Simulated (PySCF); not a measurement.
# Timings for CH6O3Si2: CAM-B3LYP and PBE0

CH6O3Si2 (SMILES O[SiH]1OC[SiH2]O1) has 12 atoms, and is taken here as neutral and with spin multiplicity 1. An NMR calculation at the PBE0/pcSseg-1 level (146 basis functions) needed 10 s in PySCF, on 1 thread of an AMD EPYC 7B13 (Zen 3). Every run below took under a minute.

Neighbour distances include: Si–O 1.61 to 1.65 Å, Si–C 1.93 Å, C–O 1.42 Å, Si–H 1.44 to 1.46 Å. NMR calculation, computed with PySCF 2.14.0 (with in-house routines). Settings: pcSseg-1 (146 functions); density fitting. PBE0 took 10 s on 1 thread of an AMD EPYC 7B13 (Zen 3). Result: mean C shielding 133.0 ppm, mean H shielding 27.62 ppm, HOMO–LUMO gap 8.28 eV.

The geometry is the same as above. Single point, run with PySCF 2.14.0 (with in-house routines). Settings: def2-TZVP (234 functions); density fitting. CAM-B3LYP took 13 s on 1 thread of an AMD EPYC 7B13 (Zen 3). Result: energy −846.61282 hartree, HOMO–LUMO gap 10.44 eV, dipole 2.21 D.

Each time is the wall time of a single run on a shared host, where other jobs can slow it. The results hold for the settings shown, and need not be converged.
